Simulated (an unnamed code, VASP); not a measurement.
TiGa: PBEsol and r²SCAN

The system is a crystal of composition TiGa. A relaxation of cell and atoms at the r²SCAN level (2 atoms, 14×14×14 k mesh) took 17 s in the unnamed code, on 1 thread of an Intel Xeon 6975P-C (Granite Rapids).

Starting cell: 2 atoms, space group Pm-3m, edges of 3.172 Å, angles of 90°, 15.96 Å³ per atom. Relaxation of cell and atoms, run with the unnamed code. Settings: plane waves to 500 eV with PAW; a 14×14×14 k mesh; no spin polarisation. r²SCAN took 17 s on 1 thread of an Intel Xeon 6975P-C (Granite Rapids). Result: relaxed volume 15.62 Å³/atom, no gap.

Another cell: 2 atoms, space group Pm-3m, edges of 3.165 Å, angles of 90°, 15.86 Å³ per atom. Single point, run with VASP 6.6.1. Settings: plane waves to 500 eV with PAW (Ga_d, Ti_sv); a 6×6×6 k mesh; no spin polarisation; PBEsol. Result: no gap, pressure −4.2 GPa.

A busy host probably lengthened the run of PBEsol.

The r²SCAN run was launched with:
    dft run input.yaml --threads 1 --pin off --max-ram 2560MiB --backend cpu --events-out ev --progress --plain --runs-dir out

Each time is the wall time of a single run on a host shared with other jobs, which makes it rough. The times of the unnamed code are those of a development build of December 2026. Results belong to these settings; their convergence is not shown here.
